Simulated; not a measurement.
# What PBE and CCSD(T) cost for C2H6LiO

C2H6LiO (SMILES CCO.[Li+]) has 10 atoms, and is taken here with a charge of +1 and with spin multiplicity 1. A run at the CCSD(T)/def2-TZVPPD level (238 basis functions) finished in 22 s, on 4 threads of an Intel Xeon 6975P-C (Granite Rapids). Every run below took under a minute.

Neighbour distances: C–O 1.45 Å, C–C 1.50 Å, O–H 0.96 Å, C–H 1.09 to 1.10 Å. No bond of normal length joins Li and C2H6O, which come within 2.57 Å. Single points, computed with an electronic-structure code. Settings: def2-TZVPPD (238 functions). Each one ran with 4 threads of an Intel Xeon 6975P-C (Granite Rapids).

| Method | Energy (hartree) | Correlation energy (hartree) | HOMO–LUMO gap (eV) | Wall time | Notes |
| --- | --- | --- | --- | --- | --- |
| PBE-D4 | −162.21443 | – | – | 0.80 s |  |
| r²SCAN-D4 | −162.33842 | – | – | 1.3 s |  |
| B3LYP-D4 | −162.45264 | – | – | 1.1 s |  |
| PBE0-D4 | −162.23413 | – | 6.87 | 1.0 s |  |
| ωB97M-V | −162.34707 | – | – | 2.9 s |  |
| CCSD(T) | −162.11573 | −0.68858 | – | 22 s | 3 frozen orbitals |

At the same numerical settings on the same kind of machine, ωB97M-V took about 2.2 times as long as r²SCAN-D4, and CCSD(T) about 17 times.

The CCSD(T) run was launched with `dft run in.yaml --threads 4 --pin off --events-out ev --progress --plain --max-ram 9574MiB`.

Times are wall-clock times, each measured once on a host shared with other jobs, which makes it rough. The times of the program are those of a development build of December 2026. Unless noted, its times include a search for a lower state from other starts. Results belong to these settings; their convergence is not shown here.
